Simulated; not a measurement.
# The cost of calculations on MgAlH2OI

MgAlH2OI has 6 atoms, and is taken here as neutral and with spin multiplicity 1. A run at the r²SCAN-D4/def2-SVP level (86 basis functions) finished in 1.5 s, on 2 threads of an Arm Neoverse V2. Every run below took under ten seconds.

Neighbour distances include: Al–I 2.76 Å, Mg–I 3.16 Å, Mg–Al 2.51 Å, Al–O 1.65 Å. Single points, computed with an electronic-structure code. Each run used 2 threads of an Arm Neoverse V2.
- r²SCAN-D4 (def2-SVP, 86 functions; no search from other starts; core potential): 1.5 s; energy −816.54356 hartree
- HF (STO-3G, 52 functions): 0.26 s; energy −7361.86150 hartree

No ratio is drawn from the two times, since the runs differ in settings.

The r²SCAN-D4/def2-SVP run was launched with `dft run input.yaml --threads 2 --pin off --max-ram 4350MiB --events-out events.jsonl --progress --plain --runs-dir runs`.

Times are wall-clock times, each measured once on a host shared with other jobs, which makes it rough. The times of the program are those of a development build of December 2026. Unless noted, its times include a search for a lower state from other starts. The results hold for the settings shown, and need not be converged.
